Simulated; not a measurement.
# What r²SCAN and CCSD(T) cost for CPS

CPS (SMILES P#C[S]) has 3 atoms, and is taken here as neutral and with spin multiplicity 2. A run at the CCSD(T)/def2-TZVPP level (115 basis functions) took 19 s, on 1 thread of an Arm Neoverse V1. Every run below took under a minute.

Neighbour distances: C–S 1.59 Å, C–P 1.62 Å. Single points, run with an electronic-structure code. Settings: unrestricted. Each one ran with 1 thread of an Arm Neoverse V1.
- PBE0 (def2-TZVPD, 126 functions; also forces): 7.2 s; energy −777.30758 hartree, dipole 0.15 D
- CCSD(T) (def2-TZVPP, 115 functions; 11 frozen orbitals): 19 s; energy −776.60460 hartree, correlation energy −0.48194 hartree

No cost ratio is given, since the runs differ in settings. ⟨S²⟩ of the unrestricted determinant reaches 1.33, against 0.75 for a pure spin state. The T1 diagnostic reaches 0.068, so coupled cluster is less dependable here than usual.

Another geometry was used too. Neighbour distances: C–S 1.58 Å, C–P 1.60 Å. Single point, run with an electronic-structure code. Settings: def2-SVP (50 functions); unrestricted; no search from other starts. r²SCAN-D4 took 2.4 s on 1 thread of an Arm Neoverse V1. Result: energy −777.25755 hartree.

The CCSD(T)/def2-TZVPP run was launched with `dft run input.yaml --threads 1 --pin off --max-ram 2610MiB --events-out events.jsonl --progress --plain --runs-dir runs`.

Each time is the wall time of a single run on a host shared with other jobs, which makes it rough. The program was a development build of December 2026, and later builds may differ in speed. Unless noted, its times include a search for a lower state from other starts. The results hold for the settings shown, and need not be converged.
